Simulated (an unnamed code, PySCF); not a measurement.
Timings for C4H10Si: LDA, CCSD(T) and more

C4H10Si (SMILES C=C(C)[SiH2]C) has 15 atoms, and is taken here as neutral and with spin multiplicity 1. A run at the CCSD(T)/def2-TZVPP level (306 basis functions) finished in 18 min in the unnamed code, on 4 threads of an Arm Neoverse V1.

Neighbour distances: Si–C 1.87 Å, C–C 1.33 to 1.50 Å, Si–H 1.49 Å, C–H 1.09 Å. Single points, computed with the unnamed code. Each run used 4 threads of an Arm Neoverse V1.

Method      Basis                       Energy (hartree)  Correlation energy (hartree)  HOMO–LUMO gap (eV)  Dipole (D)  Wall time  Notes
LDA         def2-TZVPP (306 functions)  −445.30846        –                             5.19                –           2.0 s
revPBE-D4   def2-TZVPP (306 functions)  −447.91724        –                             5.27                –           3.3 s
B97M-V      def2-TZVPP (306 functions)  −447.92634        –                             5.71                –           14 s
r²SCAN-D4   def2-TZVPP (306 functions)  −447.86721        –                             5.67                0.93        7.5 s      also forces
HSE06-D4    def2-TZVPP (306 functions)  −447.66201        –                             6.57                –           4.9 s
PBE0-D4     def2-TZVPP (306 functions)  −447.67964        –                             7.35                –           4.5 s
r²SCAN0-D4  def2-TZVPP (306 functions)  −447.85157        –                             7.61                –           7.5 s
B2PLYP      def2-TZVPP (306 functions)  −447.71785        –                             –                   –           9.0 s      9 frozen orbitals
MP2         def2-QZVPP (598 functions)  −447.16516        −0.86033                      –                   –           63 s       9 frozen orbitals
RPA@PBE     def2-TZVPP (306 functions)  −447.63700        −1.40219                      –                   –           14 s       9 frozen orbitals
CCSD(T)     def2-TZVPP (306 functions)  −447.19343        −0.90497                      –                   –           18 min     9 frozen orbitals

With matching settings and hardware, B2PLYP/def2-TZVPP took about 4.5 times as long as LDA/def2-TZVPP, RPA@PBE/def2-TZVPP about 6.9 times and CCSD(T)/def2-TZVPP about 530 times. No ratio to LDA/def2-TZVPP is drawn for r²SCAN-D4/def2-TZVPP or MP2/def2-QZVPP, since the runs differ in settings.

Another geometry was used too. Neighbour distances: Si–C 1.89 to 1.90 Å, C–C 1.33 to 1.50 Å, Si–H 1.47 Å, C–H 1.08 to 1.09 Å. NMR calculations with field gradients, run with PySCF 2.14.0 (with in-house routines). Settings: density fitting. Hardware for each run: 1 thread of an Arm Neoverse V2.

Method  Basis                     Mean C shielding (ppm)  Mean H shielding (ppm)  HOMO–LUMO gap (eV)  Notes
BLYP    MINI (39 functions)       151.7                   28.40                   5.78                also fields on a grid
PBE0    pcSseg-1 (142 functions)  110.0                   29.00                   7.49

The CCSD(T)/def2-TZVPP run was launched with:
    dft run in.yaml --threads 4 --pin off --events-out ev --progress --plain --max-ram 10444MiB

Times are wall-clock times, each measured once on a host shared with other jobs, which makes it rough. The unnamed code was a development build of December 2026, and later builds may differ in speed. Unless noted, its times include a search for a lower state from other starts. Results belong to these settings; their convergence is not shown here.
